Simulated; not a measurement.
What HF and r²SCAN cost for CH4GaInSi

CH4GaInSi has 8 atoms, and is taken here as neutral and with spin multiplicity 1. A run at the r²SCAN-D4/def2-SVP level (110 basis functions) finished in 1.9 s, on 2 threads of an Intel Xeon Platinum 8375C (Ice Lake).

Neighbour distances include: In–C 2.66 Å, Ga–C 2.25 Å, Si–C 1.78 Å, Si–H 1.48 to 1.49 Å. No bond of normal length joins CH3GaInSi and H, which come within 2.35 Å. Single points, run with an electronic-structure code. Hardware for each run: 2 threads of an Intel Xeon Platinum 8375C (Ice Lake).

Method     Basis                     Energy (hartree)  HOMO–LUMO gap (eV)  Wall time  Notes
r²SCAN-D4  def2-SVP (110 functions)  −2444.53381       1.55                1.9 s      no search from other starts; core potential
HF         STO-3G (63 functions)     −7908.78194       –                   4.8 s

No ratio is drawn from the two times, since the runs differ in settings.

The r²SCAN-D4/def2-SVP run was launched with:
    dft run input.yaml --threads 2 --pin off --max-ram 4350MiB --events-out events.jsonl --progress --plain --runs-dir runs

Times are wall-clock times, each measured once on a shared host, where other jobs can slow it. The program was a development build of December 2026, and later builds may differ in speed. Unless noted, its times include a search for a lower state from other starts. Results belong to these settings; their convergence is not shown here.
